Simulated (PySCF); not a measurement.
# C4H3N2 at 6 levels of theory: results, times and hardware

C4H3N2 (SMILES [c]1cnccn1) has 9 atoms, and is taken here as neutral and with spin multiplicity 2. A run at the B3LYP-D3(BJ)/def2-TZVP level (204 basis functions) needed 19 s in PySCF, on 1 thread of an Arm Neoverse V1. Every run below took under a minute.

Neighbour distances: C–N 1.28 to 1.34 Å, C–C 1.39 to 1.40 Å, C–H 1.09 to 1.10 Å. Single points, computed with PySCF 2.14.0 (with in-house routines). Settings: def2-TZVP (204 functions); unrestricted; density fitting. Each one ran with 1 thread of an Arm Neoverse V1.
- LDA: 19 s; energy −261.46182 hartree, dipole 1.66 D
- OPBE: 26 s; energy −263.62059 hartree, dipole 1.48 D
- M06-L: 52 s; energy −263.69706 hartree, dipole 1.33 D
- B3LYP-D3(BJ): 19 s; energy −263.75155 hartree, dipole 1.39 D
- PBE0-D3(BJ): 18 s; energy −263.43269 hartree, dipole 1.33 D
- ωB97X-D3(BJ): 23 s; energy −263.82516 hartree, dipole 1.30 D

On like hardware and at like settings, PBE0-D3(BJ) took about as long as LDA. No ratio to LDA is drawn for M06-L, since the runs differ in settings.

Times are wall-clock times, each measured once on a host shared with other jobs, which makes it rough. Results belong to these settings; their convergence is not shown here.
